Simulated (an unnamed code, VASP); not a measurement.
# HgS: results and run times by method

The system is a crystal of composition HgS. A relaxation of cell and atoms at the B3LYP level (2 atoms, 4×4×4 k mesh) needed 58 s in the unnamed code, on one NVIDIA H100 GPU and 2 threads of an AMD EPYC 7R13 (Zen 3).

Starting cell: 2 atoms, space group Pm-3m, edges of 3.719 Å, angles of 90°, 25.71 Å³ per atom. Relaxations of cell and atoms, computed with the unnamed code. Settings: plane waves to 420 eV with PAW; no spin polarisation.

| Method | k mesh | Relaxed volume (Å³/atom) | Gap (eV) | Wall time | Hardware | Notes |
| --- | --- | --- | --- | --- | --- | --- |
| PBE | 6×6×6 | 20.77 | none | 7.0 s | 1 thread, Arm Neoverse V1 |  |
| HF | 4×4×4 | 21.87 | 3.45 | 48 s | 1 × NVIDIA H100 + 2 threads, AMD EPYC 7R13 (Zen 3) |  |
| B3LYP | 4×4×4 | 21.62 | none | 58 s | 1 × NVIDIA H100 + 2 threads, AMD EPYC 7R13 (Zen 3) | also fields on a grid |
| HSE06 | 4×4×4 | 19.94 | none | 72 s | 1 × NVIDIA H100 + 2 threads, AMD EPYC 7R13 (Zen 3) | also fields on a grid |
| PBE0 | 4×4×4 | 19.90 | none | 31 s | 1 × NVIDIA H100 + 2 threads, AMD EPYC 7R13 (Zen 3) | also fields on a grid |

No ratio to PBE is drawn for B3LYP, HSE06 or PBE0, since the runs differ in hardware and settings.

Starting cell: 2 atoms, space group Pm-3m, edges of 3.463 Å, angles of 90°, 20.76 Å³ per atom. Relaxation of cell and atoms, run with VASP 6.6.1. Settings: plane waves to 600 eV with PAW (Hg, S); a 6×6×6 k mesh; no spin polarisation. r²SCAN result: relaxed volume 20.42 Å³/atom, no gap.

Each step of the r²SCAN run was launched with `mpirun -np 1 vasp_std > vasp.out`.

Times are wall-clock times, each measured once on a host shared with other jobs, which makes it rough. Other jobs may have used the GPU too. The unnamed code was a development build of December 2026, and later builds may differ in speed. Gaps are read on the k mesh, which can miss the band edges. The results hold for the settings shown, and need not be converged.
